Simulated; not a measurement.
The cost of calculations on CH2GeKLiO

CH2GeKLiO has 7 atoms, and is taken here as neutral and with spin multiplicity 1. A run at the r²SCAN-D4/def2-SVP level (103 basis functions) finished in 2.9 s, on 2 threads of an Arm Neoverse V1. Every run below took under ten seconds.

Neighbour distances include: K–Ge 3.95 Å, Ge–C 1.82 Å, Li–Ge 2.79 Å, K–O 2.27 Å. Single points, run with an electronic-structure code. Each run used 2 threads of an Arm Neoverse V1.

Method     Basis                     Energy (hartree)  Wall time  Notes
r²SCAN-D4  def2-SVP (103 functions)  −2798.42287       2.9 s      no search from other starts
HF         STO-3G (48 functions)     −2764.52762       0.32 s

No cost ratio is given, since the runs differ in settings.

The r²SCAN-D4/def2-SVP run was launched with:
    dft run input.yaml --threads 2 --pin off --max-ram 4350MiB --events-out events.jsonl --progress --plain --runs-dir runs

Each time is the wall time of a single run on a host shared with other jobs, which makes it rough. The times of the program are those of a development build of December 2026. Unless noted, its times include a search for a lower state from other starts. The results hold for the settings shown, and need not be converged.
